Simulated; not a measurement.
# C2H3F2I at 2 levels of theory: results, times and hardware

C2H3F2I (SMILES FC=CF.I) has 8 atoms, and is taken here as neutral and with spin multiplicity 1. A run at the r²SCAN-D4/def2-SVP level (97 basis functions) took 4.5 s, on 1 thread of an Intel Xeon at 2.5 GHz (Skylake/Cascade Lake). Every run below took under ten seconds.

Neighbour distances: C–F 1.33 to 1.34 Å, C–C 1.32 Å, I–H 1.57 Å, C–H 1.08 Å. No bond of normal length joins C2H2F2 and HI, which come within 2.34 Å. Single points, run with an electronic-structure code. Each run used 1 thread of an Intel Xeon at 2.5 GHz (Skylake/Cascade Lake).

| Method | Basis | Energy (hartree) | Wall time | Notes |
| --- | --- | --- | --- | --- |
| r²SCAN-D4 | def2-SVP (97 functions) | −575.11418 | 4.5 s | no search from other starts; core potential |
| HF | STO-3G (50 functions) | −7123.23902 | 1.4 s |  |

No cost ratio is given, since the runs differ in settings.

The r²SCAN-D4/def2-SVP run was launched with `dft run input.yaml --threads 1 --pin off --max-ram 2610MiB --events-out events.jsonl --progress --plain --runs-dir runs`.

Each time is the wall time of a single run on a shared host, where other jobs can slow it. The program was a development build of December 2026, and later builds may differ in speed. Unless noted, its times include a search for a lower state from other starts. The results hold for the settings shown, and need not be converged.
